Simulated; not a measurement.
# What PBE and r²SCAN cost for Cs2LiVO4

The system is a crystal of composition Cs2LiVO4. A run at the r²SCAN level (16 atoms, 4×4×3 k mesh) finished in 2.3 min, on 1 thread of an Arm Neoverse V1. Every run below took under five minutes.

Cell: 16 atoms, space group Cmc2_1, edges of 6.977, 6.977 and 8.334 Å, angles of 90°, 90° and 127.9°, 20.02 Å³ per atom. Single points with forces, stress, populations and field gradients, run with an electronic-structure code. Settings: a 4×4×3 k mesh; no spin polarisation. Each one ran with 1 thread of an Arm Neoverse V1.

| Method | Basis | Gap (eV) | Pressure (GPa) | Largest force (eV/Å) | Wall time | Notes |
| --- | --- | --- | --- | --- | --- | --- |
| PBE | PAW, 420 eV | 3.78 | −1.8 | 0.723 | 52 s |  |
| r²SCAN | PAW, 500 eV | 4.13 | −4.0 | 1.174 | 2.3 min | also fields on a grid |

No ratio is drawn from the two times, since the runs differ in settings. The forces show that the atoms are well away from equilibrium.

The r²SCAN run was launched with `dft run input.yaml --threads 1 --pin off --max-ram 2560MiB --backend cpu --events-out ev --progress --plain --runs-dir out`.

Times are wall-clock times, each measured once on a host shared with other jobs, which makes it rough. The program was a development build of December 2026, and later builds may differ in speed. Gaps are read on the k mesh, which can miss the band edges. Results belong to these settings; their convergence is not shown here.
